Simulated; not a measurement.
# How long does CCSD(T) take for Si2H7S?

Si2H7S (SMILES [SiH3][SiH2][SH2+]) has 10 atoms, and is taken here with a charge of +1 and with spin multiplicity 1. A run at the CCSD(T)/def2-TZVPP level (224 basis functions) needed 69 s, on 2 threads of an Arm Neoverse V1. Every run below took under five minutes.

Neighbour distances: Si–S 2.31 Å, Si–Si 2.35 Å, S–H 1.35 Å, Si–H 1.48 Å. Single points, run with an electronic-structure code. Settings: def2-TZVPP (224 functions). Each one ran with 2 threads of an Arm Neoverse V1.

| Method | Energy (hartree) | Correlation energy (hartree) | HOMO–LUMO gap (eV) | Wall time | Notes |
| --- | --- | --- | --- | --- | --- |
| PBE-D4 | −980.66223 | – | – | 2.7 s |  |
| r²SCAN-D4 | −981.05667 | – | – | 6.0 s |  |
| B3LYP-D4 | −981.21924 | – | – | 3.5 s |  |
| PBE0-D4 | −980.75773 | – | 7.36 | 4.0 s |  |
| ωB97M-V | −981.04969 | – | – | 12 s |  |
| CCSD(T) | −979.76759 | −0.51341 | – | 69 s | 15 frozen orbitals |

At the same numerical settings on the same kind of machine, r²SCAN-D4 took about 2.2 times as long as PBE-D4, ωB97M-V about 4.4 times and CCSD(T) about 25 times.

The CCSD(T) run was launched with `dft run in.yaml --threads 2 --pin off --events-out ev --progress --plain --max-ram 4352MiB`.

Each time is the wall time of a single run on a shared host, where other jobs can slow it. The times of the program are those of a development build of December 2026. Unless noted, its times include a search for a lower state from other starts. Results belong to these settings; their convergence is not shown here.
